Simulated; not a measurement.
# Timings for SiNH3Te: PBE, CCSD(T) and more

SiNH3Te has 6 atoms, and is taken here as neutral and with spin multiplicity 1. A run at the CCSD(T)/def2-TZVPP level (165 basis functions) took 57 s, on 2 threads of an Arm Neoverse V2. Every run below took under a minute.

Neighbour distances: Si–Te 2.40 Å, N–Te 1.90 Å, Si–H 1.49 Å, N–H 1.02 Å. Single points, computed with an electronic-structure code. Settings: def2-TZVPP (165 functions); core potential. Hardware for each run: 2 threads of an Arm Neoverse V2.

| Method | Energy (hartree) | Correlation energy (hartree) | HOMO–LUMO gap (eV) | Wall time | Notes |
| --- | --- | --- | --- | --- | --- |
| PBE-D4 | −613.81119 | – | – | 1.9 s |  |
| r²SCAN-D4 | −614.06726 | – | – | 3.6 s |  |
| B3LYP-D4 | −614.13460 | – | – | 2.5 s |  |
| PBE0-D4 | −613.83925 | – | 2.85 | 2.6 s |  |
| ωB97M-V | −613.92464 | – | – | 9.0 s |  |
| CCSD(T) | −612.88175 | −0.85092 | – | 57 s | 10 frozen orbitals |

On like hardware and at like settings, r²SCAN-D4 took about 1.9 times as long as PBE-D4, ωB97M-V about 4.8 times and CCSD(T) about 30 times.

The CCSD(T) run was launched with `dft run in.yaml --threads 2 --pin off --events-out ev --progress --plain --max-ram 4352MiB`.

Times are wall-clock times, each measured once on a shared host, where other jobs can slow it. The program was a development build of December 2026, and later builds may differ in speed. Unless noted, its times include a search for a lower state from other starts. The results hold for the settings shown, and need not be converged.
